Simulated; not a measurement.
# RbHg3: results and run times by method

The system is a crystal of composition RbHg3. A relaxation of cell and atoms at the r²SCAN level (4 atoms, 10×10×10 k mesh) needed 38 s, on 1 thread of an AMD EPYC 9R45 (Zen 5). Every run below took under five minutes.

Starting cell: 4 atoms, space group Fm-3m, edges of 5.845 Å, angles of 60°, 35.31 Å³ per atom. Relaxations of cell and atoms, computed with an electronic-structure code. Settings: a 10×10×10 k mesh; no spin polarisation.
- PBE (plane waves to 420 eV with PAW): 65 s on 1 thread of an AMD EPYC 7R43 (Zen 3); relaxed volume 35.59 Å³/atom, no gap
- r²SCAN (plane waves to 500 eV with PAW): 38 s on 1 thread of an AMD EPYC 9R45 (Zen 5); relaxed volume 32.59 Å³/atom, no gap

No ratio is drawn from the two times, since the runs differ in hardware and settings.

The r²SCAN run was launched with `dft run input.yaml --threads 1 --pin off --max-ram 3072MiB --backend cpu --events-out ev --progress --plain --runs-dir out`.

Each time is the wall time of a single run on a host shared with other jobs, which makes it rough. The times of the program are those of a development build of December 2026. The results hold for the settings shown, and need not be converged.
